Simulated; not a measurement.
# Al15BO24 at 2 levels of theory: results, times and hardware

The system is a supercell of composition Al15BO24 with a charge of +1 per cell. A run at the HSE06 level (40 atoms, 1×1×1 shifted k mesh) took 32 s, on one NVIDIA H100 GPU and 4 threads of an AMD EPYC 7R13 (Zen 3).

Cell: 40 atoms, edges of 5.139, 10.279 and 10.279 Å, angles of 55.3°, 8.56 Å³ per atom. Single points with forces, populations and analysis of states, run with an electronic-structure code. Settings: a 1×1×1 shifted k mesh; spin-polarised; symmetry off.

| Method | Basis | Gap (eV) | Largest force (eV/Å) | Net moment (μB) | Wall time | Hardware |
| --- | --- | --- | --- | --- | --- | --- |
| r²SCAN | PAW, 500 eV | 0.04 | 0.124 | 1.00 | 46 s | 4 threads, AMD EPYC 7R13 (Zen 3) |
| HSE06 | PAW, 420 eV | 0.56 | 0.475 | 1.00 | 32 s | 1 × NVIDIA H100 + 4 threads, AMD EPYC 7R13 (Zen 3) |

No ratio is drawn from the two times, since the runs differ in hardware and settings. At one k point in this cell, the results of HSE06 may be off.

The HSE06 run was launched with `dft run in.yaml --threads 4 --pin off --max-ram 61750MiB --runs-dir r --events-out ev --progress --plain --backend cuda --devices 0, --max-vram 37GiB`.

Each time is the wall time of a single run on a shared host, where other jobs can slow it. Other jobs may have used the GPU too. The times of the program are those of a development build of December 2026. With spin, its times can include a search for a lower state. Gaps lie between the cell's highest filled and lowest empty level on the k mesh. The 1×1×1 mesh is coarse, and a denser one would cost more. Results belong to these settings; their convergence is not shown here.
